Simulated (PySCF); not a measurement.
C6H14NP: results and run times by method

C6H14NP (SMILES CCC1C(C)P1NC) has 22 atoms, and is taken here as neutral and with spin multiplicity 1. An NMR calculation at the PBE0/pcSseg-1 level (213 basis functions) needed 31 s in PySCF, on 1 thread of an Arm Neoverse V2. Every run below took under a minute.

Neighbour distances include: P–N 1.75 Å, C–P 1.87 Å, C–N 1.45 Å, C–C 1.49 to 1.52 Å. NMR calculations, computed with PySCF 2.14.0 (with in-house routines). Settings: pcSseg-1 (213 functions); density fitting. Each run used 1 thread of an Arm Neoverse V2.

Method  Mean C shielding (ppm)  Mean H shielding (ppm)  HOMO–LUMO gap (eV)  Wall time  Notes
KT3     154.3                   29.94                   4.71                45 s
PBE0    157.4                   29.87                   6.76                31 s       continuum solvent, chloroform

No ratio is drawn from the two times, since the runs differ in settings.

Times are wall-clock times, each measured once on a shared host, where other jobs can slow it. Results belong to these settings; their convergence is not shown here.
